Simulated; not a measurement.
# The cost of calculations on AlBN2H3Cl

AlBN2H3Cl has 8 atoms, and is taken here with a charge of +1 and with spin multiplicity 2. A run at the RPA@r²SCAN/def2-TZVPP level (219 basis functions) took 24 s, on 2 threads of an Arm Neoverse V2. Every run below took under a minute.

Neighbour distances include: B–Cl 1.75 Å, Al–N 1.76 to 1.81 Å, Al–B 1.98 Å, B–N 1.40 Å. Single point, computed with an electronic-structure code. Settings: def2-TZVPP (219 functions); unrestricted. RPA@r²SCAN (13 frozen orbitals) took 24 s on 2 threads of an Arm Neoverse V2. Result: energy −837.76046 hartree, correlation energy −1.15725 hartree.

Another geometry was used too. Neighbour distances include: B–Cl 1.96 Å, Al–N 1.97 to 2.03 Å, Al–B 2.22 Å, B–N 1.57 Å. The geometry need not be a minimum. Single point with forces, computed with an electronic-structure code. Settings: def2-mTZVPP (131 functions); unrestricted; scalar-relativistic. ωB97M-V took 53 s on 2 threads of an Arm Neoverse V2. Result: energy −840.14467 hartree.

The RPA@r²SCAN/def2-TZVPP run was launched with `dft run in.yaml --threads 2 --pin off --events-out ev --progress --plain --max-ram 4352MiB`.

Times are wall-clock times, each measured once on a shared host, where other jobs can slow it. The times of the program are those of a development build of December 2026. Unless noted, its times include a search for a lower state from other starts. The results hold for the settings shown, and need not be converged.
